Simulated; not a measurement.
# The cost of calculations on CH6Cl2GeSi

CH6Cl2GeSi (SMILES [SiH3][CH2][GeH]([Cl])[Cl]) has 11 atoms, and is taken here as neutral and with spin multiplicity 1. A run at the CCSD(T)/def2-SVP level (130 basis functions) finished in 31 s, on 2 threads of an Intel Xeon at 2.7 GHz.

Neighbour distances include: Ge–Cl 2.17 to 2.18 Å, Ge–C 1.95 Å, Si–C 1.90 Å, Ge–H 1.54 Å. Single points, run with an electronic-structure code. Each one ran with 2 threads of an Intel Xeon at 2.7 GHz.

| Method | Basis | Energy (hartree) | Correlation energy (hartree) | Wall time | Notes |
| --- | --- | --- | --- | --- | --- |
| MP2 | def2-TZVPP (289 functions) | −3325.74980 | −0.93290 | 13 s | 25 frozen orbitals |
| CCSD(T) | def2-SVP (130 functions) | −3324.90063 | −0.81303 | 31 s | 25 frozen orbitals |

No cost ratio is given, since the runs differ in settings.

Another geometry was used too. Neighbour distances include: Ge–Cl 2.12 Å, Ge–C 1.98 Å, Si–C 1.90 Å, Ge–H 1.53 Å. Single point, run with an electronic-structure code. Settings: def2-SVP (130 functions); no search from other starts. r²SCAN-D4 took 2.8 s on 2 threads of an Arm Neoverse V2. Result: energy −3327.91936 hartree.

The CCSD(T)/def2-SVP run was launched with `dft run input.yaml --threads 2 --pin off --max-ram 4350MiB --events-out events.jsonl --progress --plain --runs-dir runs`.

Times are wall-clock times, each measured once on a host shared with other jobs, which makes it rough. The times of the program are those of a development build of December 2026. Unless noted, its times include a search for a lower state from other starts. The results hold for the settings shown, and need not be converged.
